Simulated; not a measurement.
# Bi2Te3: results and run times by method

The system is a crystal of composition Bi2Te3. A run at the r²SCAN level (5 atoms, 6×6×4 k mesh) finished in 19 s, on 1 thread of an Intel Xeon 6975P-C (Granite Rapids). Every run below took under five minutes.

Cell: 5 atoms, space group P3m1, edges of 4.379, 4.379 and 11.066 Å, angles of 90°, 90° and 120°, 36.75 Å³ per atom. Single points with forces and stress, run with an electronic-structure code. Settings: a 6×6×4 k mesh; no spin polarisation. Each run used 1 thread of an Intel Xeon 6975P-C (Granite Rapids).
- PBE (plane waves to 420 eV with PAW; also bands on a path, DOS, Bader charges, populations and fields on a grid): 91 s; gap 0.84 eV, pressure 0.0 GPa, largest force 0.008 eV/Å
- r²SCAN (plane waves to 500 eV with PAW): 19 s; gap 0.98 eV, pressure −0.7 GPa, largest force 0.172 eV/Å

No ratio is drawn from the two times, since the runs differ in settings.

The r²SCAN run was launched with `dft run input.yaml --threads 1 --pin off --max-ram 2560MiB --backend cpu --events-out ev --progress --plain --runs-dir out`.

Each time is the wall time of a single run on a host shared with other jobs, which makes it rough. The times of the program are those of a development build of December 2026. Gaps are read on the k mesh, which can miss the band edges. Results belong to these settings; their convergence is not shown here.
